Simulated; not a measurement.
# The cost of calculations on CH5BSi2

CH5BSi2 (SMILES B[Si]#C[SiH3]) has 9 atoms, and is taken here as neutral and with spin multiplicity 1. A run at the CCSD(T)/def2-TZVPP level (216 basis functions) finished in 60 s, on 2 threads of an Arm Neoverse V2.

Neighbour distances: Si–C 1.62 to 1.81 Å, B–Si 1.95 Å, Si–H 1.49 Å, B–H 1.19 Å. Single points, run with an electronic-structure code. Settings: def2-TZVPP (216 functions). Each run used 2 threads of an Arm Neoverse V2.
- PBE-D4: 2.7 s; energy −644.44002 hartree
- r²SCAN-D4: 4.8 s; energy −644.73550 hartree
- B3LYP-D4: 2.9 s; energy −644.89498 hartree
- PBE0-D4: 3.1 s; energy −644.49749 hartree, HOMO–LUMO gap 3.03 eV
- ωB97M-V: 11 s; energy −644.74110 hartree
- CCSD(T) (12 frozen orbitals): 60 s; energy −643.77872 hartree, correlation energy −0.57628 hartree

With matching settings and hardware, r²SCAN-D4 took about 1.8 times as long as PBE-D4, ωB97M-V about 4.1 times and CCSD(T) about 23 times.

The CCSD(T) run was launched with `dft run in.yaml --threads 2 --pin off --events-out ev --progress --plain --max-ram 4352MiB`.

Each time is the wall time of a single run on a shared host, where other jobs can slow it. The program was a development build of December 2026, and later builds may differ in speed. Unless noted, its times include a search for a lower state from other starts. Results belong to these settings; their convergence is not shown here.
